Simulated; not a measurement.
# C2H10OSSi2: results and run times by method

C2H10OSSi2 (SMILES C[SiH2]OC([SiH3])S) has 16 atoms, and is taken here as neutral and with spin multiplicity 1. A geometry optimisation at the r²SCANh/STO-3G level (52 basis functions) needed 4.6 min, on 1 thread of an Arm Neoverse V2. Every run below took under five minutes.

Neighbour distances at the start include: Si–O 1.68 Å, C–S 1.86 Å, Si–C 1.87 to 1.93 Å, C–O 1.47 Å. Geometry optimisations, computed with an electronic-structure code.
- PBE (6-31G*, 122 functions): 65 s on 2 threads of an Intel Xeon 6975P-C (Granite Rapids); energy −1133.91380 hartree, dipole 1.36 D
- r²SCANh (STO-3G, 52 functions): 4.6 min on 1 thread of an Arm Neoverse V2; energy −1121.42187 hartree, dipole 0.30 D

No cost ratio is given, since the runs differ in hardware and settings.

The r²SCANh/STO-3G run was launched with `dft run input.yaml --threads 1 --pin off --max-ram 2048MiB --backend cpu --events-out ev --progress --plain --runs-dir out`.

Times are wall-clock times, each measured once on a shared host, where other jobs can slow it. The program was a development build of December 2026, and later builds may differ in speed. Unless noted, its times include a search for a lower state from other starts. Results belong to these settings; their convergence is not shown here.
